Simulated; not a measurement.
# Timings for NaZnNH: PBE, CCSD(T) and more

NaZnNH has 4 atoms, and is taken here with a charge of −1 and with spin multiplicity 1. A run at the CCSD(T)/def2-TZVPPD level (156 basis functions) finished in 2.3 min, on 2 threads of an Arm Neoverse V1.

Neighbour distances: Na–Zn 3.33 Å, Zn–N 1.75 Å, Na–N 2.29 Å, Na–H 2.05 Å. Single points, run with an electronic-structure code. Settings: def2-TZVPPD (156 functions). Each one ran with 2 threads of an Arm Neoverse V1.
- PBE-D4: 11 s; energy −1996.51758 hartree
- r²SCAN-D4: 18 s; energy −1996.87454 hartree
- B3LYP-D4: 5.5 s; energy −1997.02557 hartree
- PBE0-D4: 5.0 s; energy −1996.52359 hartree, HOMO–LUMO gap 1.81 eV
- ωB97M-V: 40 s; energy −1996.80462 hartree
- CCSD(T) (11 frozen orbitals): 2.3 min; energy −1995.48259 hartree, correlation energy −0.95369 hartree

At the same numerical settings on the same kind of machine, r²SCAN-D4 took about 1.7 times as long as PBE-D4, ωB97M-V about 3.8 times and CCSD(T) about 13 times. The T1 diagnostic reaches 0.085, so coupled cluster is less dependable here than usual.

The CCSD(T) run was launched with `dft run in.yaml --threads 2 --pin off --events-out ev --progress --plain --max-ram 4352MiB`.

Each time is the wall time of a single run on a host shared with other jobs, which makes it rough. The program was a development build of December 2026, and later builds may differ in speed. Unless noted, its times include a search for a lower state from other starts. Results belong to these settings; their convergence is not shown here.
